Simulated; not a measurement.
# What r²SCAN and CCSD(T) cost for C2H3FGa

C2H3FGa has 7 atoms, and is taken here with a charge of +1 and with spin multiplicity 1. A run at the CCSD(T)/def2-TZVP level (159 basis functions) needed 13 s, on 2 threads of an Intel Xeon 6975P-C (Granite Rapids). Every run below took under a minute.

Neighbour distances include: Ga–C 2.04 Å, C–F 1.37 Å, C–C 1.32 Å, Ga–H 1.57 Å. Single points, computed with an electronic-structure code. Each run used 2 threads of an Intel Xeon 6975P-C (Granite Rapids).

| Method | Basis | Energy (hartree) | HOMO–LUMO gap (eV) | Wall time | Notes |
| --- | --- | --- | --- | --- | --- |
| r²SCAN-D4 | def2-SVP (89 functions) | −2101.90339 | 4.43 | 0.72 s | no search from other starts |
| HF | STO-3G (36 functions) | −2075.22176 | – | 0.12 s |  |

No ratio is drawn from the two times, since the runs differ in settings.

Another geometry was used too. Neighbour distances include: Ga–C 1.89 Å, C–F 1.33 Å, C–C 1.34 Å, Ga–H 1.52 Å. Single point, run with an electronic-structure code. Settings: def2-TZVP (159 functions). CCSD(T) (12 frozen orbitals) took 13 s on 2 threads of an Intel Xeon 6975P-C (Granite Rapids). Result: energy −2100.74773 hartree, correlation energy −0.79617 hartree.

The CCSD(T)/def2-TZVP run was launched with `dft run input.yaml --threads 2 --pin off --max-ram 4350MiB --events-out events.jsonl --progress --plain --runs-dir runs`.

Each time is the wall time of a single run on a host shared with other jobs, which makes it rough. The program was a development build of December 2026, and later builds may differ in speed. Unless noted, its times include a search for a lower state from other starts. The results hold for the settings shown, and need not be converged.
